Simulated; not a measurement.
# WMo17S36 at 3 levels of theory: results, times and hardware

The system is a supercell of composition WMo17S36 with a charge of +1 per cell. A run at the HSE06 level (54 atoms, 1×1×1 shifted k mesh) needed 8.4 min, on 8 threads of an Arm Neoverse V1, building on an earlier run. Every run below took under ten minutes.

Cell: 54 atoms, edges of 9.367, 9.367 and 12.083 Å, angles of 90°, 90° and 120°, 17.00 Å³ per atom. Single points with forces, computed with an electronic-structure code. Settings: a 1×1×1 shifted k mesh; spin-polarised; total moment held. Hardware for each run: 8 threads of an Arm Neoverse V1.

| Method | Basis | Gap (eV) | Largest force (eV/Å) | Net moment (μB) | Wall time | Notes |
| --- | --- | --- | --- | --- | --- | --- |
| PBE | PAW (an earlier set), 550 eV | 0.05 | 0.021 | 1.00 | 38 s |  |
| r²SCAN | PAW (an earlier set), 500 eV | 0.08 | 0.259 | 1.00 | 67 s |  |
| HSE06 | PAW (an earlier set), 420 eV | – | 0.584 | – | 8.4 min | started from an earlier run; also populations, field gradients and analysis of states |

No ratio to PBE is drawn for r²SCAN or HSE06, since the runs differ in settings. At one k point in this cell, the results of HSE06 may be off.

The HSE06 run was launched with `dft run input.yaml --threads 8 --pin off --max-ram 18841MiB --backend cpu --events-out ev --progress --plain --runs-dir out`.

Each time is the wall time of a single run on a shared host, where other jobs can slow it. The times of the program are those of a development build of December 2026. With spin, its times can include a search for a lower state. Gaps lie between the cell's highest filled and lowest empty level on the k mesh. The 1×1×1 mesh is coarse, and a denser one would cost more. Results belong to these settings; their convergence is not shown here.
